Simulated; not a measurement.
# CH2ClISi at 2 levels of theory: results, times and hardware

CH2ClISi (SMILES ClC[Si]I) has 6 atoms, and is taken here as neutral and with spin multiplicity 1. A run at the r²SCAN-D4/def2-SVP level (86 basis functions) finished in 5.1 s, on 1 thread of an Intel Xeon at 2.5 GHz (Skylake/Cascade Lake).

Neighbour distances: Si–I 2.50 Å, C–Cl 1.80 Å, Si–C 1.93 Å, C–H 1.09 Å. Single points, run with an electronic-structure code. Each run used 1 thread of an Intel Xeon at 2.5 GHz (Skylake/Cascade Lake).

| Method | Basis | Energy (hartree) | Wall time | Notes |
| --- | --- | --- | --- | --- |
| r²SCAN-D4 | def2-SVP (86 functions) | −1086.46695 | 5.1 s | no search from other starts; core potential |
| HF | STO-3G (52 functions) | −7629.45518 | 1.9 s |  |

No ratio is drawn from the two times, since the runs differ in settings.

The r²SCAN-D4/def2-SVP run was launched with `dft run input.yaml --threads 1 --pin off --max-ram 2610MiB --events-out events.jsonl --progress --plain --runs-dir runs`.

Times are wall-clock times, each measured once on a host shared with other jobs, which makes it rough. The times of the program are those of a development build of December 2026. Unless noted, its times include a search for a lower state from other starts. Results belong to these settings; their convergence is not shown here.
